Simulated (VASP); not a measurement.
# Au (P-1) in VASP: elastic constants with PBEsol

Aim: the elastic constants of Au with PBEsol.

Everything below comes from runs of VASP 6.6.1. Logs are shortened: lines on timing, memory, paths and dates and some standing lists are left out, and cuts for length are marked.

## Step 1: The cell of the first run

The typed cell holds 2 atoms: a = 2.815 Å, b = 2.820 Å, c = 5.191 Å, α = 103.14°, β = 102.66°, γ = 90.26°.

## Step 2: Elastic constants, PBEsol

File INCAR:

```
PREC     = Accurate       # precision mode
ENCUT    = 500            # plane-wave cutoff, eV
EDIFF    = 1E-8           # SCF threshold, eV
ISMEAR   = -1             # smearing method
SIGMA    = 0.05           # smearing width, eV
LREAL    = F              # projectors in reciprocal space
LASPH    = T              # aspherical terms in the spheres
NELM     = 120            # most SCF steps
ALGO     = Normal         # electronic algorithm
ISIF     = 3              # what is computed and relaxed
LWAVE    = F              # write WAVECAR
LCHARG   = T              # write CHGCAR
GGA      = PS             # functional
IBRION   = 6              # ionic algorithm
NFREE    = 2            
POTIM    = 0.015          # step
NSW      = 1              # ionic steps
GGA_COMPAT= F
```

File KPOINTS:

```
regular mesh
0
Gamma
  8 8 6
```

File POSCAR:

```
Au
1.0
    2.8154890579      0.0000000000      0.0000000000
   -0.0129553469      2.8201795887      0.0000000000
   -1.1378916452     -1.1854109603      4.9240140333
Au
2
Direct
    0.6728620000      0.6659620000      0.2740550000
    0.3271380000      0.3340380000      0.7259450000
```

Potentials or basis: VASP PAW PBE potentials, release 64 (Au).

Command:

```
$ cat potpaw_PBE.64/Au/POTCAR > POTCAR
$ mpirun -np 1 vasp_std > vasp.out
```

OUTCAR:

```text
PREC = Accurate
   ENCUT = 500
   EDIFF = 1E-8
   ISMEAR = -1
   LREAL = F
   LASPH = T
   NELM = 120
   ISIF = 3
   GGA = PS
   IBRION = 6
   NFREE = 2
   POTIM = 0.015
   NSW = 1

 ion  position               nearest neighbor table
   1  0.673  0.666  0.274-   2 2.74   2 2.92   2 2.98   2 3.00   2 3.05
   2  0.327  0.334  0.726-   1 2.74   1 2.92   1 2.98   1 3.00   1 3.05

  LATTYP: Found a triclinic cell.
 ALAT       =     2.8154890579
 B/A-ratio  =     1.4186468224
 C/A-ratio  =     2.8424930260
 COS(alpha) =     0.0022337933
 COS(beta)  =     0.5581870929
 COS(gamma) =     0.7081406305

  Lattice vectors:

 A1 = (  -2.8154890579,   0.0000000000,   0.0000000000)
 A2 = (  -2.8284444048,   2.8201795887,   0.0000000000)
 A3 = (  -4.4671757768,  -4.4549482171,  -4.9240140333)

Analysis of symmetry for initial positions (statically):
=====================================================================
 Subroutine PRICEL returns:
 Original cell was already a primitive cell.

 Routine SETGRP: Setting up the symmetry group for a
 triclinic supercell.

 Subroutine GETGRP returns: Found  2 space group operations
 (whereof  2 operations were pure point group operations)
 out of a pool of  2 trial point group operations.

The static configuration has the point symmetry S_2 .

Analysis of symmetry for dynamics (positions and initial velocities):
=====================================================================
 Subroutine PRICEL returns:
 Original cell was already a primitive cell.

 Routine SETGRP: Setting up the symmetry group for a
 triclinic supercell.

 Subroutine GETGRP returns: Found  2 space group operations
 (whereof  2 operations were pure point group operations)
 out of a pool of  2 trial point group operations.

The dynamic configuration has the point symmetry S_2 .

 Subroutine INISYM returns: Found  2 space group operations
 (whereof  2 operations are pure point group operations),
 and found     1 'primitive' translations

----------------------------------------------------------------------------------------

                                     Primitive cell

  volume of cell :      39.0976

  direct lattice vectors                    reciprocal lattice vectors
     2.815489058  0.000000000  0.000000000     0.355178081  0.001631618  0.082470989
    -0.012955347  2.820179589  0.000000000     0.000000000  0.354587348  0.085363633
    -1.137891645 -1.185410960  4.924014033     0.000000000  0.000000000  0.203086342

  length of vectors
     2.815489058  2.820209346  5.190945072     0.364630766  0.364717887  0.203086342

  position of ions in fractional coordinates (direct lattice)
     0.672862000  0.665962000  0.274055000
     0.327138000  0.334038000  0.725945000

  ion indices of the primitive-cell ions
   primitive index   ion index
                 1           1
                 2           2

----------------------------------------------------------------------------------------

 KPOINTS: regular mesh

Automatic generation of k-mesh.
 Grid dimensions read from file:
 generate k-points for:    8    8    6

 Generating k-lattice:

  Cartesian coordinates                     Fractional coordinates (reciprocal lattice)
     0.044397260  0.000203952  0.010308874     0.125000000  0.000000000  0.000000000
     0.000000000  0.044323418  0.010670454     0.000000000  0.125000000  0.000000000
     0.000000000  0.000000000  0.033847724     0.000000000  0.000000000  0.166666667
[... 207 lines left out ...]
  ---------------------------------------------------
  free  energy   TOTEN  =        -7.5320318814 eV

  energy  without entropy=       -7.5279343473  energy(sigma->0) =       -7.52998311

[... ionic steps 4 to 16 ...]

--------------------------------------- Ionic step       17  -------------------------------------------

 number of electron      21.9999999 magnetization

------------------------ aborting loop because EDIFF is reached ----------------------------------------
[... 67 lines left out ...]
--------------------------------------- Ionic step       19  -------------------------------------------

 number of electron      22.0000001 magnetization

 Free energy of the ion-electron system (eV)
  ---------------------------------------------------
  ext. energy  EPLUGINS =         0.00000000
  ---------------------------------------------------
  free energy    TOTEN  =        -7.50272250 eV

  energy without entropy =       -7.49882023  energy(sigma->0) =       -7.50077137

 E-fermi :   7.0314     XC(G=0): -12.0077

 val. band max:        7.0173507823   @ k =   0.5000   0.0000   0.5000
 cond. band min:       7.0540188697   @ k =   0.0000   0.5000   0.5000
 fundamental gap:      0.0366680873
 Fermi energy:         7.0314379286

 k-point     1 :       0.0000    0.0000    0.0000
  band No.  band energies     occupation
      1      -1.5046      2.00000
      2       1.0038      2.00000
      3       1.3291      2.00000
      4       1.8200      2.00000
      5       2.3560      2.00000
      6       4.1741      2.00000
      7       4.1950      2.00000
      8       4.6757      2.00000
      9       4.7466      2.00000
     10       5.0171      2.00000
     11       5.3842      2.00000
     12       6.9521      1.66007
     13       9.7144      0.00000
     14      20.9700      0.00000
[... 401 lines left out ...]
      2       1.8331      2.00000
      3       2.1640      2.00000
      4       2.3591      2.00000
      5       3.1970      2.00000
      6       3.6090      2.00000
      7       3.8134      2.00000
      8       3.9550      2.00000
      9       4.8248      2.00000
     10       5.2370      2.00000
     11       6.0920      2.00000
     12       8.9422      0.00000
     13      11.9186      0.00000
     14      15.7992      0.00000
     15      16.6725      0.00000

 [... further k-points ...]

------------------------ aborting loop because EDIFF is reached ----------------------------------------

  FORCE on cell =-STRESS in cart. coord.  units (eV):
  Direction    XX          YY          ZZ          XY          YZ          ZX
  --------------------------------------------------------------------------------------
  -------------------------------------------------------------------------------------
  Total       -2.2159594     -2.2879584     -1.6844536      0.0648015      0.1942615      0.2319796
  in kB      -90.8076629    -93.7581030    -69.0271181      2.6554963      7.9606318      9.5062789
  external PRESSURE =     -84.5309613 kB  Pullay stress =       0.0000000 kB
[... 17 lines left out ...]
  FREE ENERGIE OF THE ION-ELECTRON SYSTEM (eV)
  ---------------------------------------------------
  free  energy   TOTEN  =        -7.5027224982 eV

  energy  without entropy=       -7.4988202339  energy(sigma->0) =       -7.50077137

 INTERNAL STRAIN TENSORS FROM STRAINED CELLS
 ============================================

 INTERNAL STRAIN TENSOR FOR ION    1 for displacements in x,y,z  (eV/Angst):
          X           Y           Z          XY          YZ          ZX
  --------------------------------------------------------------------------------
  x     0.15057     0.05755    -1.18557     0.15752     0.11186     1.02553
  y     0.04113     0.06053    -0.97647     0.22693     0.96432     0.19368
  z     3.20811     3.30254    -3.59038    -0.12814    -0.63634    -0.79885

 INTERNAL STRAIN TENSORS FROM DISPLACED ATOMS
 ============================================

 INTERNAL STRAIN TENSOR FOR ION    1 for displacements in x,y,z  (eV/Angst):
          X           Y           Z          XY          YZ          ZX
  --------------------------------------------------------------------------------
  x     0.27838     0.04163    -1.19982     0.19191     0.08993     1.02662
  y     0.02458     0.17947    -0.99769     0.23492     1.09922     0.16881
  z     3.21180     3.30239    -3.41000    -0.13966    -0.62609    -0.76728

 INTERNAL STRAIN TENSOR FOR ION    2 for displacements in x,y,z  (eV/Angst):
          X           Y           Z          XY          YZ          ZX
  --------------------------------------------------------------------------------
  x    -0.27838    -0.04163     1.19982    -0.19191    -0.08993    -1.02662
  y    -0.02458    -0.17947     0.99769    -0.23492    -1.09922    -0.16881
  z    -3.21180    -3.30239     3.41000     0.13966     0.62609     0.76728

 Eigenvectors and eigenvalues of the dynamical matrix
 ----------------------------------------------------

   1 f  =    4.003179 THz    25.152718 2PiTHz  133.531692 cm-1    16.555812 meV
             X         Y         Z           dx          dy          dz
      1.573963  1.553265  1.349451     0.093628    0.076498    0.696693
      0.090679  0.081504  3.574563    -0.093628   -0.076498   -0.696693
[... 11 lines left out ...]
   4 f  =    0.000000 THz     0.000000 2PiTHz    0.000000 cm-1     0.000000 meV
             X         Y         Z           dx          dy          dz
      1.573963  1.553265  1.349451     0.706359   -0.032324   -0.003386
      0.090679  0.081504  3.574563     0.706359   -0.032324   -0.003386

   5 f/i=    0.000000 THz     0.000000 2PiTHz    0.000001 cm-1     0.000000 meV
             X         Y         Z           dx          dy          dz
      1.573963  1.553265  1.349451     0.010178    0.289964   -0.644839
      0.090679  0.081504  3.574563     0.010178    0.289964   -0.644839

   6 f/i=    0.000000 THz     0.000000 2PiTHz    0.000001 cm-1     0.000000 meV
             X         Y         Z           dx          dy          dz
      1.573963  1.553265  1.349451     0.030866    0.644109    0.290123
      0.090679  0.081504  3.574563     0.030866    0.644109    0.290123

--------------------------------------------------------------------------------------------------------

 ELASTIC MODULI CONTR FROM IONIC RELAXATION (kBar)
 Direction    XX          YY          ZZ          XY          YZ          ZX
 --------------------------------------------------------------------------------
 XX         -96.0392    -85.0970     13.3555     25.6817    118.4714     39.8608
 YY         -85.0970   -110.8061     -5.5118     25.4332     37.8398    129.9264
 ZZ          13.3555     -5.5118   -265.3998     58.0582    148.3175    183.7086
 XY          25.6817     25.4332     58.0582    -21.3351    -73.3552    -51.6099
 YZ         118.4714     37.8398    148.3175    -73.3552   -426.6636     19.4593
 ZX          39.8608    129.9264    183.7086    -51.6099     19.4593   -349.4176
 --------------------------------------------------------------------------------

 TOTAL ELASTIC MODULI (kBar)
 Direction    XX          YY          ZZ          XY          YZ          ZX
 --------------------------------------------------------------------------------
 XX        2019.1192    422.8426    636.3765     34.1672    148.4904     89.6059
 YY         422.8426   1945.2069    629.0418     14.3522     84.8793    163.5789
 ZZ         636.3765    629.0418   1859.2337    120.3885    318.3475    399.4493
 XY          34.1672     14.3522    120.3885     83.7350    -58.2429    -50.5353
 YZ         148.4904     84.8793    318.3475    -58.2429   -326.1867    126.7791
 ZX          89.6059    163.5789    399.4493    -50.5353    126.7791   -243.5662
 --------------------------------------------------------------------------------
```

Wall time 16 min (1 thread of Intel Xeon Platinum 8259CL at 2.50GHz (Skylake/Cascade Lake), shared host); peak memory 0.31 GiB.

What came out:

```yaml
Voigt_bulk_modulus: 94 GPa
Highest_phonon_frequency_at_Γ: 134 cm⁻¹
```

Phonon frequencies in cm⁻¹ (negative: imaginary):
```
              q point      frequencies
(0.000, 0.000, 0.000)  0 0 0 16 24 134
```

Elastic tensor in Voigt notation (GPa, in the Cartesian axes of the cell as first typed):
```
193  33  56  15   9   3
 33 185  55   8  16   1
 56  55 179  32  40  12
 15   8  32 -33  13  -6
  9  16  40  13 -24  -5
  3   1  12  -6  -5   8
```

Clamped-ion elastic tensor (GPa):
```
203  42  54   3   5   1
 42 196  55   5   3  -1
 54  55 205  17  22   6
  3   5  17  10  11   2
  5   3  22  11  11   0
  1  -1   6   2   0  11
```

On the elastic constants: the pressures along x, y and z are −8.9, −9.2 and −7.1 GPa, with shear stresses of up to 0.90 GPa, from OUTCAR's first "in kB" line. That line isn't among those quoted here. VASP's IBRION = 6 tables leave the pressure out of the nine constants of the upper-left block (C11, C12, …, C33). This is a convention, and it matters only for a stressed cell: the moduli and the test of stability need the slopes of stress against strain, which include it. So each of those nine had the mean of the pressures along its two axes added, and the others, such as C44, are unchanged. For a stress that isn't hydrostatic this is approximate, and the constants may still be off by about 2 GPa. That makes C11 193 GPa in place of 202, and the Voigt bulk modulus 94 GPa in place of 102. The table in the OUTCAR excerpt is as VASP printed it.

Caveat: the cell is under stress, which shifts elastic constants; the elastic tensor has a negative eigenvalue, so either the cell is unstable as it stands or the mesh is too thin; the PAW data sets were made with another functional, which shifts forces and pressure a little; spin-orbit coupling is left out, which moves the levels of the heavy elements.
